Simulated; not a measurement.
# How long does r²SCAN take for RbFe2As2?

The system is a crystal of composition RbFe2As2. A relaxation of cell and atoms at the r²SCAN level (5 atoms, 14×14×14 k mesh) needed 13 min, on 2 threads of an Arm Neoverse V2.

Starting cell: 5 atoms, space group I4/mmm, edges of 8.129 Å, angles of 154.1°, 154.1° and 36.9°, 20.41 Å³ per atom. Relaxations of cell and atoms, run with an electronic-structure code. Settings: spin-polarised.
- PBE (plane waves to 420 eV with PAW; 7×7×7 mesh): 31 s on 2 threads of an AMD EPYC 9R45 (Zen 5); relaxed volume 20.86 Å³/atom, no gap, net moment 1.67 μB
- PBEsol (plane waves to 420 eV with PAW; 7×7×7 mesh): 31 s on 2 threads of an AMD EPYC 9R45 (Zen 5); relaxed volume 19.73 Å³/atom, no gap, net moment 1.39 μB
- r²SCAN (plane waves to 500 eV with PAW; 14×14×14 mesh; also populations and fields on a grid): 13 min on 2 threads of an Arm Neoverse V2; relaxed volume 20.43 Å³/atom, no gap, net moment 3.09 μB

No ratio to PBE is drawn for r²SCAN, since the runs differ in hardware and settings.

The r²SCAN run was launched with `dft run input.yaml --threads 2 --pin off --max-ram 5120MiB --backend cpu --events-out ev --progress --plain --runs-dir out`.

Each time is the wall time of a single run on a shared host, where other jobs can slow it. The program was a development build of December 2026, and later builds may differ in speed. With spin, its times can include a search for a lower state. Some runs may not have reached the lowest state. The results hold for the settings shown, and need not be converged.
